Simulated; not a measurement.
# CaSi47C48: results and run times by method

The system is a supercell of composition CaSi47C48 with a charge of +2 per cell. A run at the HSE06 level (96 atoms, 1×1×1 shifted k mesh) finished in 2.9 min, on 8 threads of an AMD EPYC 9R45 (Zen 5), building on an earlier run. Every run below took under five minutes.

Cell: 96 atoms, edges of 10.718, 10.718 and 10.129 Å, angles of 90°, 90° and 120°, 10.50 Å³ per atom. Single points with forces, run with an electronic-structure code. Settings: no spin polarisation. Each run used 8 threads of an AMD EPYC 9R45 (Zen 5).

| Method | Basis | k mesh | Gap (eV) | Largest force (eV/Å) | Wall time | Notes |
| --- | --- | --- | --- | --- | --- | --- |
| PBE | PAW (an earlier set), 420 eV | 2×2×2 shifted | 0.03 | 0.246 | 15 s | started from an earlier run; also populations and analysis of states |
| r²SCAN | PAW (an earlier set), 500 eV | 1×1×1 shifted | 0.08 | 0.076 | 9.5 s |  |
| HSE06 | PAW (an earlier set), 420 eV | 1×1×1 shifted | – | 0.265 | 2.9 min | started from an earlier run; also populations and analysis of states |

No ratio to PBE is drawn for r²SCAN or HSE06, since the runs differ in settings. At one k point in this cell, the results of HSE06 may be off.

The HSE06 run was launched with `dft run input.yaml --threads 8 --pin off --max-ram 19783MiB --backend cpu --events-out ev --progress --plain --runs-dir out`.

Times are wall-clock times, each measured once on a shared host, where other jobs can slow it. The times of the program are those of a development build of December 2026. Gaps lie between the cell's highest filled and lowest empty level on the k mesh. The results hold for the settings shown, and need not be converged.
